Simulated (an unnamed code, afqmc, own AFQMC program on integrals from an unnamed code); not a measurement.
# What PBE cost for CH4MgO2

CH4MgO2 has 8 atoms, and is taken here with a charge of +1 and with spin multiplicity 2.

Neighbour distances: Mg–O 1.76 to 1.77 Å, C–O 1.38 Å, O–H 0.95 Å, C–H 1.10 Å. Single points, computed with the unnamed code. Settings: unrestricted.

| Method | Basis | Energy (hartree) | Correlation energy (hartree) | Wall time | Hardware | Notes |
| --- | --- | --- | --- | --- | --- | --- |
| PBE-D4 | def2-TZVPP (181 functions) | −390.52469 | – | 27 s | 2 threads, AMD EPYC 7R13 (Zen 3) |  |
| r²SCAN-D4 | def2-TZVPP (181 functions) | −390.73546 | – | 84 s | 2 threads, AMD EPYC 7R13 (Zen 3) |  |
| B3LYP-D4 | def2-TZVPP (181 functions) | −390.88109 | – | 32 s | 2 threads, AMD EPYC 7R13 (Zen 3) |  |
| PBE0-D4 | def2-TZVPP (181 functions) | −390.53111 | – | 16 s | 2 threads, AMD EPYC 7R13 (Zen 3) |  |
| ωB97M-V | def2-TZVPP (181 functions) | −390.75695 | – | 1.8 min | 2 threads, AMD EPYC 7R13 (Zen 3) |  |
| B2PLYP | def2-TZVPP (181 functions) | −390.64031 | – | 53 s | 2 threads, AMD EPYC 7R13 (Zen 3) | 4 frozen orbitals |
| MP2 | def2-QZVPP (354 functions) | −390.28397 | −0.88423 | 35 s | 1 × NVIDIA H100 + 2 threads, AMD EPYC 7R13 (Zen 3) | 4 frozen orbitals |
| CCSD(T) | def2-TZVPP (181 functions) | −390.23414 | −0.85459 | 9.1 s | 1 × NVIDIA H100 + 2 threads, AMD EPYC 7R13 (Zen 3) | 4 frozen orbitals |

No ratio to PBE-D4/def2-TZVPP is drawn for the higher levels, because of different hardware or settings or searches for a lower state.

Another geometry was used too. Neighbour distances: Mg–O 1.76 to 1.77 Å, C–O 1.37 Å, O–H 0.95 Å, C–H 1.11 Å. The geometry need not be a minimum. Single point, computed with afqmc (an in-house AFQMC program). Settings: def2-TZVP (149 functions); unrestricted; 21 correlated electrons; integrals made beforehand; AFQMC/CISD (phaseless, with the CISD trial state; statistical error 0.55 millihartree) on one NVIDIA H100 GPU and 2 threads of an AMD EPYC 7R13 (Zen 3). Result: energy −390.05610 hartree.

The AFQMC/CISD/def2-TZVP run was launched with `afqmc ham --method phaseless --trial cisd --walkers 400 --populations 10 --least-time 60 --time-step 0.005 --steps-per-block 50 --equilibration-blocks 28 --max-blocks 4000 --target-error 0.00028 --factor-cut 1e-05 --start spin_pure --seed 7064 --release-times 0.24,0.51,0.99,1.5 --release-step 0.03 --release-every 4 --taylor-order 6`.

Each time is the wall time of a single run on a host shared with other jobs, which makes it rough. Other jobs may have used the GPU too. The times of the unnamed code are those of a development build of December 2026. Unless noted, its times include a search for a lower state from other starts. The results hold for the settings shown, and need not be converged.
